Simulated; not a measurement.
# AgB2: results and run times by method

The system is a crystal of composition AgB2. A relaxation of cell and atoms at the r²SCAN level (3 atoms, 8×8×8 k mesh) needed 68 s, on 1 thread of an Arm Neoverse V1.

Starting cell: 3 atoms, space group I4/mmm, edges of 3.858 Å, angles of 138.6°, 138.6° and 59.9°, 8.28 Å³ per atom. Relaxations of cell and atoms, computed with an electronic-structure code. Settings: an 8×8×8 k mesh; no spin polarisation. Each run used 1 thread of an Arm Neoverse V1.

| Method | Basis | Relaxed volume (Å³/atom) | Gap (eV) | Wall time |
| --- | --- | --- | --- | --- |
| PBE | PAW, 420 eV | 11.41 | none | 26 s |
| r²SCAN | PAW, 500 eV | 11.38 | none | 68 s |

No ratio is drawn from the two times, since the runs differ in settings.

The r²SCAN run was launched with `dft run input.yaml --threads 1 --pin off --max-ram 3072MiB --backend cpu --events-out ev --progress --plain --runs-dir out`.

Each time is the wall time of a single run on a shared host, where other jobs can slow it. The program was a development build of December 2026, and later builds may differ in speed. The results hold for the settings shown, and need not be converged.
